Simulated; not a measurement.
# NiCd5Se4Cl4: results and run times by method

NiCd5Se4Cl4 has 14 atoms, and is taken here with a charge of +1 and with spin multiplicity 2. A run at the PBE-QIDH/def2-TZVP level (585 basis functions) needed 56 s, on one NVIDIA H100 GPU and 2 threads of an AMD EPYC 7R13 (Zen 3), building on an earlier run. Every run below took under a minute.

Neighbour distances include: Cd–Cd 3.15 to 3.32 Å, Cd–Se 2.53 to 2.70 Å, Ni–Cd 3.04 Å, Cd–Cl 2.34 to 2.93 Å. Single points, computed with an electronic-structure code. Settings: def2-TZVP (585 functions); unrestricted; no search from other starts; density fitting; core potential. Each run used one NVIDIA H100 GPU and 2 threads of an AMD EPYC 7R13 (Zen 3).
- PBE-D4 (started from an earlier run): 26 s; energy −13792.18704 hartree
- revPBE-D4 (started from an earlier run): 28 s; energy −13793.62985 hartree
- r²SCAN-D4 (started from an earlier run): 30 s; energy −13794.69029 hartree
- PBE0-D4: 31 s; energy −13792.54484 hartree
- r²SCANh-D4 (started from an earlier run): 48 s; energy −13794.54916 hartree
- PBE-QIDH (61 frozen orbitals; started from an earlier run): 56 s; energy −13790.09694 hartree

No ratio to PBE-D4 is drawn for the higher levels, because of different settings or a start from an earlier run. ⟨S²⟩ of the unrestricted determinant reaches 1.73, against 0.75 for a pure spin state.

The PBE-QIDH run was launched with `dft run in.yaml --threads 2 --pin off --events-out ev --progress --plain --max-ram 32768MiB --backend cuda --devices 0, --max-vram 18GiB`.

Each time is the wall time of a single run on a shared host, where other jobs can slow it. Other jobs may have used the GPU too. The times of the program are those of a development build of December 2026. The results hold for the settings shown, and need not be converged.
